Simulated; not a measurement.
# How long does r²SCAN take for LiSi71N96H?

The system is a supercell of composition LiSi71N96H. A run at the r²SCAN level (169 atoms, 1×1×1 k mesh) needed 35 s, on 8 threads of an Intel Xeon Platinum 8488C (Sapphire Rapids).

Cell: 169 atoms, edges of 13.273, 13.273 and 11.705 Å, angles of 90°, 90° and 120°, 10.57 Å³ per atom. Single points with forces, computed with an electronic-structure code. Settings: no spin polarisation. Each one ran with 8 threads of an Intel Xeon Platinum 8488C (Sapphire Rapids).
- PBE (plane waves to 420 eV with PAW (an earlier set); 2×2×2 shifted mesh; started from an earlier run; also populations and analysis of states): 3.5 min; gap 0.07 eV, largest force 0.158 eV/Å
- r²SCAN (plane waves to 500 eV with PAW (an earlier set); 1×1×1 mesh): 35 s; gap 0.08 eV, largest force 0.406 eV/Å

No cost ratio is given, since the runs differ in settings.

The r²SCAN run was launched with `dft run input.yaml --threads 8 --pin off --max-ram 19783MiB --backend cpu --events-out ev --progress --plain --runs-dir out`.

Times are wall-clock times, each measured once on a shared host, where other jobs can slow it. The program was a development build of December 2026, and later builds may differ in speed. Gaps lie between the cell's highest filled and lowest empty level on the k mesh. The results hold for the settings shown, and need not be converged.
